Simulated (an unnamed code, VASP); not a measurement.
# How long does r²SCAN take for Ti2ZnSb3?

The system is a crystal of composition Ti2ZnSb3. A relaxation of cell and atoms at the r²SCAN level (6 atoms, 10×10×6 k mesh) took 1.7 h in VASP, with 1 MPI rank on an Intel Xeon.

Starting cell: 6 atoms, space group P-4m2, edges of 3.761, 3.761 and 8.186 Å, angles of 90°, 19.29 Å³ per atom. Relaxation of cell and atoms, computed with VASP 6.6.1. Settings: plane waves to 550 eV with PAW (Sb, Ti_sv, Zn); a 10×10×6 k mesh; no spin polarisation. r²SCAN took 1.7 h with 1 MPI rank on an Intel Xeon. Result: relaxed volume 20.23 Å³/atom, no gap.

The time of r²SCAN includes a first relaxation with PBE, which took 29 min.

Starting cell: 6 atoms, space group P-4m2, edges of 3.719, 3.719 and 8.107 Å, angles of 90°, 18.69 Å³ per atom. Relaxation of cell and atoms, run with the unnamed code. Settings: plane waves to 420 eV with PAW; a 10×10×6 k mesh; no spin polarisation; PBEsol. Result: relaxed volume 19.58 Å³/atom, no gap.

Each step of the r²SCAN run was launched with `mpirun -np 1 vasp_std > vasp.out`.

Each time is the wall time of a single run on a host shared with other jobs, which makes it rough. The results hold for the settings shown, and need not be converged.
